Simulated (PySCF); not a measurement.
# Timings for C5H2FNO: ωB97X-D and PBE0

C5H2FNO (SMILES C=C1OC(F)=C1C#N) has 10 atoms, and is taken here as neutral and with spin multiplicity 1. An NMR calculation at the PBE0/pcseg-1 level (122 basis functions) finished in 27 s in PySCF, on 1 thread of an Intel Xeon at 2.5 GHz.

Neighbour distances include: C–F 1.30 Å, C–O 1.36 to 1.43 Å, C–N 1.15 Å, C–C 1.31 to 1.48 Å. NMR calculations, computed with PySCF 2.14.0 (with in-house routines). Settings: density fitting. Each run used 1 thread of an Intel Xeon at 2.5 GHz.

| Method | Basis | Mean C shielding (ppm) | Mean H shielding (ppm) | HOMO–LUMO gap (eV) | Wall time | Notes |
| --- | --- | --- | --- | --- | --- | --- |
| PBE0 | pcseg-1 (122 functions) | 74.9 | 26.45 | 5.84 | 27 s |  |
| ωB97X-D | pcSseg-1 (146 functions) | 63.0 | 26.25 | 9.39 | 45 s | continuum solvent, cyclohexane |

No ratio is drawn from the two times, since the runs differ in settings.

Each time is the wall time of a single run on a host shared with other jobs, which makes it rough. The results hold for the settings shown, and need not be converged.
